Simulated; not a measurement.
# CHNSi: results and run times by method

CHNSi has 4 atoms, and is taken here as neutral and with spin multiplicity 1. A run at the CCSD(T)/def2-QZVPP level (214 basis functions) took 66 s, on 1 thread of an Arm Neoverse V1. Every run below took under five minutes.

Neighbour distances: Si–N 2.10 Å, Si–C 1.95 Å, C–N 1.24 Å, N–H 1.01 Å. Single points, computed with an electronic-structure code.

| Method | Basis | Energy (hartree) | Correlation energy (hartree) | Wall time | Hardware | Notes |
| --- | --- | --- | --- | --- | --- | --- |
| PBE | cc-pVDZ (51 functions) | −382.54385 | – | 19 s | 1 thread, Intel Xeon at 2.5 GHz | unrestricted |
| r²SCAN | cc-pVDZ (51 functions) | −382.71671 | – | 44 s | 1 thread, Intel Xeon at 2.5 GHz | unrestricted |
| HF | cc-pVDZ (51 functions) | −381.69874 | – | 11 s | 1 thread, Intel Xeon at 2.5 GHz | unrestricted |
| HSE06 | cc-pVDZ (51 functions) | −382.55360 | – | 34 s | 1 thread, Intel Xeon at 2.5 GHz | unrestricted |
| PBE0 | cc-pVDZ (51 functions) | −382.56417 | – | 22 s | 1 thread, Intel Xeon at 2.5 GHz | unrestricted |
| ωB97M-V | cc-pVDZ (51 functions) | −382.75316 | – | 22 s | 1 thread, Intel Xeon at 2.5 GHz | unrestricted |
| B2PLYP | cc-pVDZ (51 functions) | −382.57448 | – | 26 s | 1 thread, Intel Xeon at 2.5 GHz | 7 frozen orbitals; unrestricted |
| MP2 | cc-pVDZ (51 functions) | −382.02620 | −0.32746 | 20 s | 1 thread, Intel Xeon at 2.5 GHz | 7 frozen orbitals; unrestricted; also forces |
| RPA@PBE | cc-pVDZ (51 functions) | −382.23761 | −0.58802 | 27 s | 1 thread, Intel Xeon at 2.5 GHz | 7 frozen orbitals; unrestricted |
| CCSD(T) | cc-pVDZ (51 functions) | −382.66633 | −0.40692 | 5.5 s | 1 thread, Intel Xeon at 2.5 GHz | 7 frozen orbitals; scalar-relativistic |
| CCSD(T) | def2-QZVPP (214 functions) | −382.23729 | −0.51376 | 66 s | 1 thread, Arm Neoverse V1 | 7 frozen orbitals |
| CCSDT(Q) | cc-pVDZ (51 functions) | −382.08482 | −0.41002 | 49 s | 1 thread, Intel Xeon at 2.5 GHz | 7 frozen orbitals |

No ratio to PBE/cc-pVDZ is drawn for the higher levels, because of different hardware or settings or searches for a lower state. ⟨S²⟩ of the unrestricted determinant reaches 1.08, against 0.00 for a pure spin state. A busy host probably lengthened the run of HF/cc-pVDZ.

The CCSD(T)/def2-QZVPP run was launched with `dft run in.yaml --threads 1 --pin off --events-out ev --progress --plain --max-ram 2393MiB`.

Each time is the wall time of a single run on a host shared with other jobs, which makes it rough. The times of the program are those of a development build of December 2026. Unless noted, its times include a search for a lower state from other starts. The results hold for the settings shown, and need not be converged.
